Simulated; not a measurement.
# What HF and r²SCAN cost for CH2Cl2

CH2Cl2 (SMILES Cl.[CH]Cl) has 5 atoms, and is taken here as neutral and with spin multiplicity 1. A run at the r²SCAN-D4/def2-SVP level (60 basis functions) finished in 2.9 s, on 1 thread of an AMD EPYC (Zen 3). Every run below took under ten seconds.

Neighbour distances: C–Cl 1.64 Å, Cl–H 1.28 Å, C–H 1.11 Å. No bond of normal length joins CHCl and HCl, which come within 3.18 Å. Single points, run with an electronic-structure code. Each one ran with 1 thread of an AMD EPYC (Zen 3).
- r²SCAN-D4 (def2-SVP, 60 functions; no search from other starts): 2.9 s; energy −959.15439 hartree
- HF (STO-3G, 25 functions): 1.0 s; energy −947.52362 hartree

No cost ratio is given, since the runs differ in settings.

The r²SCAN-D4/def2-SVP run was launched with `dft run input.yaml --threads 1 --pin off --max-ram 2610MiB --events-out events.jsonl --progress --plain --runs-dir runs`.

Each time is the wall time of a single run on a shared host, where other jobs can slow it. The times of the program are those of a development build of December 2026. Unless noted, its times include a search for a lower state from other starts. The results hold for the settings shown, and need not be converged.
